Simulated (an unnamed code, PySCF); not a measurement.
HfBr3Cl: results and run times by method

HfBr3Cl (SMILES [Cl][Hf]([Br])([Br])[Br]) has 5 atoms, and is taken here as neutral and with spin multiplicity 1. A run at the CCSD(T)/def2-TZVPP level (242 basis functions) finished in PySCF, on 2 threads of an Intel Xeon 6975P-C (Granite Rapids).

Neighbour distances: Hf–Br 2.47 Å, Hf–Cl 2.31 Å. Single points, computed with the unnamed code. Settings: core potential. Hardware for each run: 4 threads of an Arm Neoverse V1.

Method      Basis                       Energy (hartree)  Correlation energy (hartree)  HOMO–LUMO gap (eV)  Dipole (D)  Wall time  Notes
BLYP-D4     def2-TZVPP (242 functions)  −8231.09514       –                             4.55                –           4.1 s
revPBE-D4   def2-TZVPP (242 functions)  −8230.34031       –                             4.61                –           3.9 s
B97M-V      def2-TZVPP (242 functions)  −8229.53716       –                             5.22                –           18 s
r²SCAN-D4   def2-TZVPP (242 functions)  −8230.98855       –                             5.08                0.07        12 s       also forces
HSE06-D4    def2-TZVPP (242 functions)  −8229.98686       –                             5.83                –           8.5 s
PBE0-D4     def2-TZVPP (242 functions)  −8229.98208       –                             6.59                –           9.0 s
r²SCANh-D4  def2-TZVPP (242 functions)  −8230.96752       –                             5.82                –           15 s
PBE-QIDH    def2-TZVPP (242 functions)  −8228.89110       –                             –                   –           13 s       32 frozen orbitals
MP2         def2-TZVPP (242 functions)  −8225.91335       −1.32435                      –                   –           7.5 s      32 frozen orbitals
RPA@PBE     def2-TZVPP (242 functions)  −8226.46901       −1.96634                      –                   –           9.0 s      32 frozen orbitals
CCSD(T)     def2-SVP (146 functions)    −8224.53793       −1.07289                      –                   –           48 s       32 frozen orbitals

With matching settings and hardware, PBE-QIDH/def2-TZVPP took about 3.2 times as long as BLYP-D4/def2-TZVPP, MP2/def2-TZVPP about 1.8 times and RPA@PBE/def2-TZVPP about 2.2 times. No ratio to BLYP-D4/def2-TZVPP is drawn for r²SCAN-D4/def2-TZVPP or CCSD(T)/def2-SVP, since the runs differ in settings.

Neighbour distances: Hf–Br 2.47 Å, Hf–Cl 2.31 Å. Single points, computed with PySCF 2.14.0. Settings: def2-TZVPP (242 functions); density fitting; core potential. Hardware for each run: 2 threads of an Intel Xeon 6975P-C (Granite Rapids).

Method     Energy (hartree)  Correlation energy (hartree)  HOMO–LUMO gap (eV)  Dipole (D)  Notes
PBE-D4     −8229.71047       –                             4.59                0.08
r²SCAN-D4  −8230.98829       –                             5.08                0.06
B3LYP-D4   −8231.15551       –                             6.14                0.06
PBE-QIDH   −8228.76705       –                             –                   –           47 frozen orbitals
MP2        −8225.56958       −0.98075                      –                   –           47 frozen orbitals
CCSD(T)    −8225.66010       −1.07126                      –                   –           47 frozen orbitals

MP2 gives 92 % of the correlation energy of CCSD(T).

The CCSD(T)/def2-TZVPP run was launched with:
    python input.py

Times are wall-clock times, each measured once on a shared host, where other jobs can slow it. The times of the unnamed code are those of a development build of December 2026. Unless noted, its times include a search for a lower state from other starts. The results hold for the settings shown, and need not be converged.
